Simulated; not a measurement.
# What PBE and r²SCAN cost for MnPt2

The system is a crystal of composition MnPt2. A relaxation of cell and atoms at the r²SCAN level (6 atoms, 4×4×4 k mesh) needed 4.7 min, on 1 thread of an Arm Neoverse V2. Every run below took under five minutes.

Starting cell: 6 atoms, space group Pn-3m, edges of 4.616 Å, angles of 90°, 16.39 Å³ per atom. Relaxations of cell and atoms, run with an electronic-structure code. Settings: a 4×4×4 k mesh.
- PBE (plane waves to 420 eV with PAW; no spin polarisation): 35 s on 1 thread of an Intel Xeon Platinum 8488C (Sapphire Rapids); relaxed volume 22.51 Å³/atom, no gap
- r²SCAN (plane waves to 500 eV with PAW; spin-polarised; also populations): 4.7 min on 1 thread of an Arm Neoverse V2; relaxed volume 21.87 Å³/atom, no gap

No cost ratio is given, since the runs differ in hardware and settings.

The r²SCAN run was launched with `dft run input.yaml --threads 1 --pin off --max-ram 3072MiB --backend cpu --events-out ev --progress --plain --runs-dir out`.

Each time is the wall time of a single run on a host shared with other jobs, which makes it rough. The times of the program are those of a development build of December 2026. Some runs may not have reached the lowest state. The results hold for the settings shown, and need not be converged.
